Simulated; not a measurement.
# How long does PBE0 take for CH6CuNO3S?

CH6CuNO3S has 13 atoms, and is taken here as neutral and with spin multiplicity 3, which need not be its ground state. A run at the PBE0-D4/def2-TZVP level (273 basis functions) finished in 23 s, on 4 threads of an Arm Neoverse V2. Every run below took under five minutes.

Neighbour distances include: Cu–O 2.01 to 2.10 Å, Cu–N 1.88 Å, C–S 1.60 Å, C–N 1.21 Å. Single points, run with an electronic-structure code. Settings: def2-TZVP (273 functions); unrestricted; no search from other starts. Each run used 4 threads of an Arm Neoverse V2.
- PBE-D4 (started from an earlier run): 6.5 s; energy −2360.21509 hartree
- PBE0-D4: 23 s; energy −2360.22225 hartree
- r²SCAN0-D4 (started from an earlier run): 72 s; energy −2360.64680 hartree

No ratio to PBE-D4 is drawn for PBE0-D4 or r²SCAN0-D4, because of different settings or a start from an earlier run.

The PBE0-D4 run was launched with `dft run in.yaml --threads 4 --pin off --events-out ev --progress --plain --max-ram 4787MiB`.

Times are wall-clock times, each measured once on a host shared with other jobs, which makes it rough. The times of the program are those of a development build of December 2026. Results belong to these settings; their convergence is not shown here.
